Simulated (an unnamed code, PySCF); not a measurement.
# The cost of calculations on AgHCl

AgHCl has 3 atoms, and is taken here with a charge of +1 and with spin multiplicity 1. A run at the CCSD(T)/def2-TZVPPD level (124 basis functions) took 4.7 s in the unnamed code, on 2 threads of an AMD EPYC 7R13 (Zen 3). Every run below took under ten seconds.

Neighbour distances: Ag–Cl 2.50 Å, Cl–H 1.29 Å. Single points, run with the unnamed code. Settings: core potential. Each run used 2 threads of an AMD EPYC 7R13 (Zen 3).

| Method | Basis | Energy (hartree) | Correlation energy (hartree) | HOMO–LUMO gap (eV) | Wall time | Notes |
| --- | --- | --- | --- | --- | --- | --- |
| BLYP-D4 | def2-TZVPPD (124 functions) | −607.50434 | – | – | 1.0 s |  |
| PBE-D4 | def2-TZVPPD (124 functions) | −607.36009 | – | – | 0.85 s |  |
| B97M-V | def2-TZVPPD (124 functions) | −607.41045 | – | – | 2.7 s |  |
| r²SCAN-D4 | def2-TZVPPD (124 functions) | −607.55456 | – | – | 1.6 s |  |
| HSE06-D4 | def2-TZVPPD (124 functions) | −607.37816 | – | – | 1.1 s |  |
| PBE0-D4 | def2-TZVPPD (124 functions) | −607.38677 | – | 6.54 | 0.95 s |  |
| ωB97M-V | def2-TZVPPD (124 functions) | −607.45473 | – | – | 3.1 s |  |
| B2PLYP | def2-TZVPPD (124 functions) | −607.32774 | – | – | 1.8 s | 5 frozen orbitals |
| MP2 | def2-QZVPPD (200 functions) | −606.94614 | −0.93352 | – | 2.7 s | 5 frozen orbitals |
| CCSD(T) | def2-TZVPPD (124 functions) | −606.85099 | −0.85268 | – | 4.7 s | 5 frozen orbitals |

At the same numerical settings on the same kind of machine, ωB97M-V/def2-TZVPPD took about 3.1 times as long as BLYP-D4/def2-TZVPPD, B2PLYP/def2-TZVPPD about 1.8 times and CCSD(T)/def2-TZVPPD about 4.7 times. No ratio to BLYP-D4/def2-TZVPPD is drawn for PBE0-D4/def2-TZVPPD or MP2/def2-QZVPPD, because of different settings or a very short run.

Another geometry was used too. Neighbour distances: Ag–Cl 2.54 Å, Cl–H 1.30 Å. Single points, run with PySCF 2.14.0 (with in-house routines). Settings: def2-TZVP (83 functions); density fitting; core potential. Each run used 1 thread of an Arm Neoverse N1.

| Method | Energy (hartree) | HOMO–LUMO gap (eV) |
| --- | --- | --- |
| PBE-D3(BJ) | −607.35813 | 3.87 |
| r²SCAN-D3(BJ) | −607.55239 | 4.45 |
| HF | −605.99729 | 13.38 |
| B3LYP-D3(BJ) | −607.61062 | 5.78 |

No ratio to PBE-D3(BJ) is drawn for r²SCAN-D3(BJ) or B3LYP-D3(BJ), because of different settings or a very short run.

The CCSD(T)/def2-TZVPPD run was launched with `dft run in.yaml --threads 2 --pin off --events-out ev --progress --plain --max-ram 5222MiB`.

Times are wall-clock times, each measured once on a host shared with other jobs, which makes it rough. The unnamed code was a development build of December 2026, and later builds may differ in speed. Unless noted, its times include a search for a lower state from other starts. Results belong to these settings; their convergence is not shown here.
